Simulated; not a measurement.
# Timings for Mn6: PBE, PBE0 and more

Mn6 has 6 atoms, and is taken here with a charge of +1 and with spin multiplicity 24, which need not be its ground state. A run at the PBE0-D4/def2-TZVP level (270 basis functions) finished in 2.5 min, on 4 threads of an AMD EPYC 7R43 (Zen 3), building on an earlier run. Every run below took under five minutes.

Neighbour distances: Mn–Mn 2.53 to 2.71 Å. Single points, computed with an electronic-structure code. Settings: def2-TZVP (270 functions); unrestricted; no search from other starts; started from an earlier run. Each one ran with 4 threads of an AMD EPYC 7R43 (Zen 3).
- LDA: 49 s; energy −6891.75333 hartree
- PBE-D4 (also forces): 2.2 min; energy −6904.43502 hartree
- PBE0-D4: 2.5 min; energy −6904.45972 hartree

No ratio to PBE-D4 is drawn for PBE0-D4, since the runs differ in settings. ⟨S²⟩ of the unrestricted determinant reaches 147.35, against 143.75 for a pure spin state.

The PBE0-D4 run was launched with `dft run in.yaml --threads 4 --pin off --events-out ev --progress --plain --max-ram 4787MiB`.

Each time is the wall time of a single run on a shared host, where other jobs can slow it. The times of the program are those of a development build of December 2026. The results hold for the settings shown, and need not be converged.
